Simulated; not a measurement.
# The cost of calculations on KTh6F25

The system is a periodic cell of composition KTh6F25. A run at the r²SCAN level (32 atoms, 4×4×4 k mesh) finished in 2.3 min, on 1 thread of an Intel Xeon 6975P-C (Granite Rapids). Every run below took under five minutes.

Starting cell: 32 atoms, space group R-3m, edges of 9.692 Å, angles of 50.8°, 15.75 Å³ per atom. Relaxation of the atoms, run with an electronic-structure code. Further output: populations and field gradients. Settings: plane waves to 420 eV with PAW; a 4×4×4 k mesh; no spin polarisation. PBE took 2.9 min on 1 thread of an Intel Xeon 6975P-C (Granite Rapids). Result: gap 6.60 eV.

Cell: 32 atoms, space group R-3m, edges of 9.692 Å, angles of 50.8°, 15.75 Å³ per atom. Single point with forces, stress, populations, fields on a grid and field gradients, run with an electronic-structure code. Settings: plane waves to 500 eV with PAW; a 4×4×4 k mesh; no spin polarisation. r²SCAN took 2.3 min on 1 thread of an Intel Xeon 6975P-C (Granite Rapids). Result: gap 7.31 eV, pressure −0.1 GPa, largest force 0.089 eV/Å.

The r²SCAN run was launched with `dft run input.yaml --threads 1 --pin off --max-ram 3072MiB --backend cpu --events-out ev --progress --plain --runs-dir out`.

Each time is the wall time of a single run on a host shared with other jobs, which makes it rough. The program was a development build of December 2026, and later builds may differ in speed. Gaps are read on the k mesh, which can miss the band edges. Results belong to these settings; their convergence is not shown here.
